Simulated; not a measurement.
# How long does HSE06 take for InSbTe3?

The system is a crystal of composition InSbTe3. A run at the HSE06 level (5 atoms, 4×4×4 k mesh) took 2.0 min, on one NVIDIA H100 GPU and 2 threads of an AMD EPYC 7R13 (Zen 3). Every run below took under five minutes.

Cell: 5 atoms, space group R3m, edges of 10.384 Å, angles of 23.8°, 32.05 Å³ per atom. Single points with forces, stress and bands on a path, run with an electronic-structure code. Settings: no spin polarisation.
- PBE (plane waves to 420 eV with PAW; 8×8×8 mesh; also fields on a grid): 28 s on 2 threads of an AMD EPYC 7R13 (Zen 3); gap 0.22 eV, pressure 1.8 GPa, largest force 0.205 eV/Å
- r²SCAN (plane waves to 500 eV with PAW; 8×8×8 mesh): 32 s on 2 threads of an AMD EPYC 7R13 (Zen 3); gap 0.32 eV, pressure 0.9 GPa, largest force 0.052 eV/Å
- HSE06 (plane waves to 420 eV with PAW; 4×4×4 mesh): 2.0 min on one NVIDIA H100 GPU and 2 threads of an AMD EPYC 7R13 (Zen 3); gap 0.54 eV, pressure 0.0 GPa, largest force 0.108 eV/Å

No ratio to PBE is drawn for r²SCAN or HSE06, since the runs differ in hardware or settings.

Starting cell: 5 atoms, space group R3m, edges of 9.987 Å, angles of 24.8°, 30.90 Å³ per atom. Relaxation of cell and atoms, run with an electronic-structure code. Settings: plane waves to 500 eV with PAW; a 6×6×6 k mesh; no spin polarisation. r²SCAN+rVV10 took 2.9 min on 2 threads of an AMD EPYC 7R13 (Zen 3). Result: relaxed volume 32.05 Å³/atom, gap 0.32 eV.

The r²SCAN+rVV10 run was launched with `dft run input.yaml --threads 2 --pin off --max-ram 20275MiB --backend cpu --events-out ev --progress --plain --runs-dir out`.

Each time is the wall time of a single run on a shared host, where other jobs can slow it. Other jobs may have used the GPU too. The times of the program are those of a development build of December 2026. Gaps are read on the k mesh, which can miss the band edges. The results hold for the settings shown, and need not be converged.
